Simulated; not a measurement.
Timings for C3H2Cl2: ωB97M-V and BCCD(T)

C3H2Cl2 has 7 atoms, and is taken here with a charge of +1 and with spin multiplicity 2. A run at the BCCD(T)/6-31G* level (82 basis functions) finished in 28 s, on 2 threads of an Arm Neoverse V1. Every run below took under a minute.

Neighbour distances: C–Cl 1.67 Å, C–C 1.29 to 1.50 Å, C–H 1.09 Å. Single point, computed with an electronic-structure code. Settings: 6-31G* (82 functions); restricted open-shell. BCCD(T) (13 frozen orbitals) took 28 s on 2 threads of an Arm Neoverse V1. Result: energy −1033.99578 hartree, correlation energy −0.69471 hartree.

Another geometry was used too. Neighbour distances: C–Cl 1.64 to 1.68 Å, C–C 1.32 to 1.48 Å, C–H 1.04 to 1.11 Å. The geometry need not be a minimum. Single point, computed with an electronic-structure code. Settings: def2-SVPD (130 functions); restricted open-shell. ωB97M-V took 18 s on 2 threads of an Arm Neoverse V1. Result: energy −1035.03373 hartree.

The BCCD(T)/6-31G* run was launched with:
    dft run in.yaml --threads 2 --pin off --events-out ev --progress --plain --max-ram 4352MiB

Each time is the wall time of a single run on a host shared with other jobs, which makes it rough. The program was a development build of December 2026, and later builds may differ in speed. Unless noted, its times include a search for a lower state from other starts. Results belong to these settings; their convergence is not shown here.
